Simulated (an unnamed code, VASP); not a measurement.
# How long does HSE06 take for Ba5Si9O7?

The system is an interface cell of composition Ba5Si9O7. A run at the HSE06 level (21 atoms, 6×6×1 k mesh) took 2.3 min in the unnamed code, on 6 threads of an Arm Neoverse V2.

Cell: 21 atoms, edges of 3.868, 3.868 and 25.749 Å, angles of 90°. Single points with fields on a grid, run with the unnamed code. Settings: no spin polarisation. Each one ran with 6 threads of an Arm Neoverse V2.

| Method | Basis | k mesh | Gap (eV) | Largest force (eV/Å) | Wall time | Notes |
| --- | --- | --- | --- | --- | --- | --- |
| r²SCAN | PAW (an earlier set), 500 eV | 8×8×1 | none | 0.322 | 28 s | also forces |
| HSE06 | PAW (an earlier set), 420 eV | 6×6×1 | 0.03 | – | 2.3 min |  |

No ratio is drawn from the two times, since the runs differ in settings.

Another structure of this composition: 21 atoms, edges of 3.868, 3.868 and 29.950 Å, angles of 90°. Single point with forces and stress, computed with VASP 6.6.1. Settings: plane waves to 520 eV with PAW (Ba_sv, O, Si); an 8×8×1 k mesh; no spin polarisation. PBE result: no gap, largest force 0.114 eV/Å.

The HSE06 run was launched with `dft run input.yaml --threads 6 --pin off --max-ram 18432MiB --backend cpu --events-out ev --progress --plain --runs-dir out`.

Each time is the wall time of a single run on a host shared with other jobs, which makes it rough. The times of the unnamed code are those of a development build of December 2026. Gaps lie between the cell's highest filled and lowest empty level on the k mesh. The results hold for the settings shown, and need not be converged.
